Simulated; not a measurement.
# Tl3H4 at 8 levels of theory: results, times and hardware

Tl3H4 has 7 atoms, and is taken here as neutral and with spin multiplicity 2. A run at the CCSD(T)/def2-SVP level (98 basis functions) needed 22 s, on 4 threads of an Arm Neoverse V2, building on an earlier run. Every run below took under a minute.

Neighbour distances: Tl–Tl 3.04 to 3.25 Å, Tl–H 1.92 to 2.19 Å. Single points, computed with an electronic-structure code. Settings: unrestricted; no search from other starts; core potential; started from an earlier run. Each run used 4 threads of an Arm Neoverse V2.

| Method | Basis | Energy (hartree) | Correlation energy (hartree) | Dipole (D) | Wall time | Notes |
| --- | --- | --- | --- | --- | --- | --- |
| PBE-D4 | def2-TZVP (174 functions) | −519.99850 | – | 1.42 | 3.0 s | also forces |
| B97M-V | def2-TZVP (174 functions) | −519.88835 | – | – | 11 s |  |
| r²SCAN-D4 | def2-TZVP (174 functions) | −520.12911 | – | – | 6.0 s |  |
| LC-ωPBE | def2-TZVP (174 functions) | −519.94565 | – | – | 4.0 s |  |
| PBE0-D4 | def2-TZVP (174 functions) | −519.88296 | – | – | 5.0 s |  |
| ωB97X-V | def2-TZVP (174 functions) | −519.77859 | – | – | 12 s |  |
| MP2 | def2-TZVP (174 functions) | −517.91787 | −1.15376 | – | 3.3 s | 12 frozen orbitals |
| CCSD(T) | def2-SVP (98 functions) | −517.08771 | −0.33949 | – | 22 s | 12 frozen orbitals |

No ratio to PBE-D4/def2-TZVP is drawn for the higher levels, since the runs differ in settings.

The CCSD(T)/def2-SVP run was launched with `dft run in.yaml --threads 4 --pin off --events-out ev --progress --plain --max-ram 4787MiB`.

Each time is the wall time of a single run on a shared host, where other jobs can slow it. The times of the program are those of a development build of December 2026. Results belong to these settings; their convergence is not shown here.
